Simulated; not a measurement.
# Timings for BGeH2O: r²SCAN, CCSD(T) and more

BGeH2O (SMILES [BH+][O][GeH]) has 5 atoms, and is taken here with a charge of +1 and with spin multiplicity 1. A run at the CCSD(T)/def2-TZVPP level (138 basis functions) finished in 6.0 s, on 2 threads of an Intel Xeon 6975P-C (Granite Rapids). Every run below took under ten seconds.

Neighbour distances: Ge–O 2.02 Å, B–O 1.22 Å, Ge–H 1.59 Å, B–H 1.17 Å. Single points, run with an electronic-structure code. Each one ran with 2 threads of an Intel Xeon 6975P-C (Granite Rapids).
- PBE0 (def2-TZVPD, 149 functions; also forces): 1.3 s; energy −2177.67490 hartree, HOMO–LUMO gap 4.53 eV
- CCSD(T) (def2-TZVPP, 138 functions; 11 frozen orbitals): 6.0 s; energy −2176.46262 hartree, correlation energy −0.55971 hartree

No ratio is drawn from the two times, since the runs differ in settings.

Another geometry was used too. Neighbour distances: Ge–O 2.08 Å, B–O 1.20 Å, Ge–H 1.62 Å, B–H 1.15 Å. Single point, run with an electronic-structure code. Settings: def2-SVP (70 functions); no search from other starts. r²SCAN-D4 took 0.46 s on 2 threads of an Intel Xeon 6975P-C (Granite Rapids). Result: energy −2177.60871 hartree, HOMO–LUMO gap 2.96 eV.

The CCSD(T)/def2-TZVPP run was launched with `dft run input.yaml --threads 2 --pin off --max-ram 4350MiB --events-out events.jsonl --progress --plain --runs-dir runs`.

Times are wall-clock times, each measured once on a shared host, where other jobs can slow it. The program was a development build of December 2026, and later builds may differ in speed. Unless noted, its times include a search for a lower state from other starts. Results belong to these settings; their convergence is not shown here.
